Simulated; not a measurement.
# Timings for C2H4FInN2: r²SCAN0 and B2GP-PLYP

C2H4FInN2 (SMILES F[C]1=NC[NH][InH]1) has 10 atoms, and is taken here as neutral and with spin multiplicity 3, which need not be its ground state. A run at the B2GP-PLYP/def2-TZVP level (229 basis functions) needed 86 s, on 4 threads of an Arm Neoverse V1.

Neighbour distances include: In–N 2.01 Å, In–C 2.15 Å, C–F 1.34 Å, C–N 1.25 to 1.44 Å. Single point, run with an electronic-structure code. Settings: def2-TZVPP (261 functions); unrestricted; core potential. r²SCAN0-D3(BJ)-ATM took 49 s on 4 threads of an Arm Neoverse V1. Result: energy −477.91386 hartree.

Another geometry was used too. Neighbour distances include: In–N 1.96 Å, In–C 2.29 Å, C–F 1.35 Å, C–N 0.96 to 1.52 Å. No bond of normal length joins C2H3FInN2 and H, which come within 1.40 Å. The geometry need not be a minimum. Single point with forces, run with an electronic-structure code. Settings: def2-TZVP (229 functions); unrestricted; core potential. B2GP-PLYP (9 frozen orbitals) took 86 s on 4 threads of an Arm Neoverse V1. Result: energy −477.12377 hartree.

The B2GP-PLYP/def2-TZVP run was launched with `dft run in.yaml --threads 4 --pin off --events-out ev --progress --plain --max-ram 10444MiB`.

Each time is the wall time of a single run on a shared host, where other jobs can slow it. The times of the program are those of a development build of December 2026. Unless noted, its times include a search for a lower state from other starts. The results hold for the settings shown, and need not be converged.
